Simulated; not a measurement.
# Timings for CH6BeInN: HF and r²SCAN

CH6BeInN has 10 atoms, and is taken here as neutral and with spin multiplicity 1. A run at the r²SCAN-D4/def2-SVP level (93 basis functions) finished in 3.9 s, on 2 threads of an Intel Xeon at 2.5 GHz (Skylake/Cascade Lake). Every run below took under ten seconds.

Neighbour distances include: In–N 2.11 Å, Be–N 1.50 Å, N–H 1.01 Å, C–H 1.08 to 1.09 Å. No bond of normal length joins CH4 and BeInNH2, which come within 2.75 Å. Single points, run with an electronic-structure code. Each one ran with 2 threads of an Intel Xeon at 2.5 GHz (Skylake/Cascade Lake).

| Method | Basis | Energy (hartree) | Wall time | Notes |
| --- | --- | --- | --- | --- |
| r²SCAN-D4 | def2-SVP (93 functions) | −301.29527 | 3.9 s | no search from other starts; core potential |
| HF | STO-3G (48 functions) | −5791.97115 | 1.9 s |  |

No ratio is drawn from the two times, since the runs differ in settings.

The r²SCAN-D4/def2-SVP run was launched with `dft run input.yaml --threads 2 --pin off --max-ram 4350MiB --events-out events.jsonl --progress --plain --runs-dir runs`.

Times are wall-clock times, each measured once on a shared host, where other jobs can slow it. The program was a development build of December 2026, and later builds may differ in speed. Unless noted, its times include a search for a lower state from other starts. Results belong to these settings; their convergence is not shown here.
